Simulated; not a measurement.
# How long does CCSD(T) take for Si3H2ClF?

Si3H2ClF (SMILES F[Si](Cl)=[Si][SiH2+]) has 7 atoms, and is taken here with a charge of +1 and with spin multiplicity 2. A run at the CCSD(T)/def2-SVP level (96 basis functions) needed 18 s, on 2 threads of an Intel Xeon Platinum 8259CL (Cascade Lake). Every run below took under a minute.

Neighbour distances: Si–Cl 2.00 Å, Si–Si 2.29 Å, Si–F 1.59 Å, Si–H 1.49 Å. Single points, computed with an electronic-structure code. Settings: unrestricted. Each run used 2 threads of an Intel Xeon Platinum 8259CL (Cascade Lake).
- PBE0 (def2-TZVPD, 233 functions; also forces): 22 s; energy −1428.95246 hartree
- MP2 (def2-TZVPP, 227 functions; 21 frozen orbitals): 18 s; energy −1427.48925 hartree, correlation energy −0.73047 hartree
- CCSD(T) (def2-SVP, 96 functions; 21 frozen orbitals): 18 s; energy −1426.77844 hartree, correlation energy −0.62989 hartree

No ratio to PBE0/def2-TZVPD is drawn for MP2/def2-TZVPP or CCSD(T)/def2-SVP, since the runs differ in settings.

Another geometry was used too. Neighbour distances: Si–Cl 1.98 Å, Si–Si 2.29 to 2.30 Å, Si–F 1.60 Å, Si–H 1.47 to 1.48 Å. Single point, run with an electronic-structure code. Settings: def2-SVP (96 functions); unrestricted; no search from other starts. r²SCAN-D4 took 3.6 s on 2 threads of an Intel Xeon Platinum 8259CL (Cascade Lake). Result: energy −1428.79015 hartree.

The CCSD(T)/def2-SVP run was launched with `dft run input.yaml --threads 2 --pin off --max-ram 4350MiB --events-out events.jsonl --progress --plain --runs-dir runs`.

Times are wall-clock times, each measured once on a host shared with other jobs, which makes it rough. The program was a development build of December 2026, and later builds may differ in speed. Unless noted, its times include a search for a lower state from other starts. Results belong to these settings; their convergence is not shown here.
